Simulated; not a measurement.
# What r²SCAN and CCSD(T) cost for C4H4F4

C4H4F4 (SMILES CC(=CF)C(F)(F)F) has 12 atoms, and is taken here as neutral and with spin multiplicity 1. A run at the CCSD(T)/def2-SVP level (132 basis functions) took 33 s, on 4 threads of an Arm Neoverse V1. Every run below took under a minute.

Neighbour distances: C–F 1.33 to 1.35 Å, C–C 1.34 to 1.51 Å, C–H 1.09 to 1.10 Å. Single points, run with an electronic-structure code. Each run used 4 threads of an Arm Neoverse V1.

| Method | Basis | Energy (hartree) | Correlation energy (hartree) | Wall time | Notes |
| --- | --- | --- | --- | --- | --- |
| MP2 | def2-TZVPP (304 functions) | −553.40906 | −1.63461 | 7.5 s | 8 frozen orbitals |
| CCSD(T) | def2-SVP (132 functions) | −552.44223 | −1.33823 | 33 s | 8 frozen orbitals |

No ratio is drawn from the two times, since the runs differ in settings.

Another geometry was used too. Neighbour distances: C–F 1.33 to 1.35 Å, C–C 1.33 to 1.51 Å, C–H 1.08 to 1.09 Å. Single point, run with an electronic-structure code. Settings: def2-SVP (132 functions); no search from other starts. r²SCAN-D4 took 1.8 s on 4 threads of an Arm Neoverse V1. Result: energy −553.51140 hartree.

The CCSD(T)/def2-SVP run was launched with `dft run input.yaml --threads 4 --pin off --max-ram 7830MiB --events-out events.jsonl --progress --plain --runs-dir runs`.

Each time is the wall time of a single run on a shared host, where other jobs can slow it. The times of the program are those of a development build of December 2026. Unless noted, its times include a search for a lower state from other starts. The results hold for the settings shown, and need not be converged.
